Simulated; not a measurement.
# The cost of calculations on C5H5BrNP

C5H5BrNP (SMILES Cc1cpc(Br)cn1) has 13 atoms, and is taken here as neutral and with spin multiplicity 1. A run at the r²SCAN-D4/def2-SVP level (159 basis functions) took 2.8 s, on 4 threads of an Arm Neoverse V2. Every run below took under ten seconds.

Neighbour distances include: C–Br 1.92 Å, C–P 1.73 to 1.75 Å, C–N 1.32 to 1.33 Å, C–C 1.38 to 1.50 Å. Single points, computed with an electronic-structure code. Each one ran with 4 threads of an Arm Neoverse V2.
- r²SCAN-D4 (def2-SVP, 159 functions; no search from other starts): 2.8 s; energy −3163.01299 hartree
- HF (STO-3G, 62 functions): 0.30 s; energy −3125.23020 hartree

No cost ratio is given, since the runs differ in settings.

The r²SCAN-D4/def2-SVP run was launched with `dft run input.yaml --threads 4 --pin off --max-ram 7830MiB --events-out events.jsonl --progress --plain --runs-dir runs`.

Times are wall-clock times, each measured once on a shared host, where other jobs can slow it. The times of the program are those of a development build of December 2026. Unless noted, its times include a search for a lower state from other starts. The results hold for the settings shown, and need not be converged.
